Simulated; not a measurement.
# WMo5: results and run times by method

The system is a crystal of composition WMo5. A run at the r²SCAN level (6 atoms, 12×12×4 k mesh) needed 24 s, on 4 threads of an Intel Xeon 6975P-C (Granite Rapids). Every run below took under a minute.

Cell: 6 atoms, space group P4/mmm, edges of 3.164, 3.164 and 9.495 Å, angles of 90°, 15.84 Å³ per atom. Single points with forces and stress, run with an electronic-structure code. Settings: no spin polarisation. Each one ran with 4 threads of an Intel Xeon 6975P-C (Granite Rapids).

| Method | Basis | k mesh | Gap (eV) | Pressure (GPa) | Largest force (eV/Å) | Wall time | Notes |
| --- | --- | --- | --- | --- | --- | --- | --- |
| LDA | PAW, 420 eV | 12×12×4 | none | −12.8 | 0.049 | 17 s | also bands on a path, DOS, Bader charges, populations and fields on a grid |
| PBE | PAW, 420 eV | 6×6×2 | none | −0.1 | 0.019 | 0.75 s |  |
| r²SCAN | PAW, 500 eV | 12×12×4 | none | −2.9 | 0.027 | 24 s | also bands on a path, DOS, Bader charges and populations |

No ratio to PBE is drawn for r²SCAN, since the runs differ in settings.

The r²SCAN run was launched with `dft run input.yaml --threads 4 --pin off --max-ram 8192MiB --backend cpu --events-out ev --progress --plain --runs-dir out`.

Each time is the wall time of a single run on a host shared with other jobs, which makes it rough. The times of the program are those of a development build of December 2026. Results belong to these settings; their convergence is not shown here.
